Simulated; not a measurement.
# Timings for C4H10GaN: HF and r²SCAN

C4H10GaN (SMILES C#[N+][GaH2-][CH2]CC) has 16 atoms, and is taken here as neutral and with spin multiplicity 1. A run at the r²SCAN-D4/def2-SVP level (152 basis functions) took 2.3 s, on 4 threads of an Arm Neoverse V1. Every run below took under ten seconds.

Neighbour distances include: Ga–N 2.02 Å, Ga–C 2.03 Å, C–N 1.14 Å, C–C 1.52 to 1.53 Å. Single points, run with an electronic-structure code. Each one ran with 4 threads of an Arm Neoverse V1.
- r²SCAN-D4 (def2-SVP, 152 functions; no search from other starts): 2.3 s; energy −2137.45569 hartree
- HF (STO-3G, 53 functions): 0.26 s; energy −2110.03408 hartree

No ratio is drawn from the two times, since the runs differ in settings.

The r²SCAN-D4/def2-SVP run was launched with `dft run input.yaml --threads 4 --pin off --max-ram 7830MiB --events-out events.jsonl --progress --plain --runs-dir runs`.

Times are wall-clock times, each measured once on a host shared with other jobs, which makes it rough. The times of the program are those of a development build of December 2026. Unless noted, its times include a search for a lower state from other starts. Results belong to these settings; their convergence is not shown here.
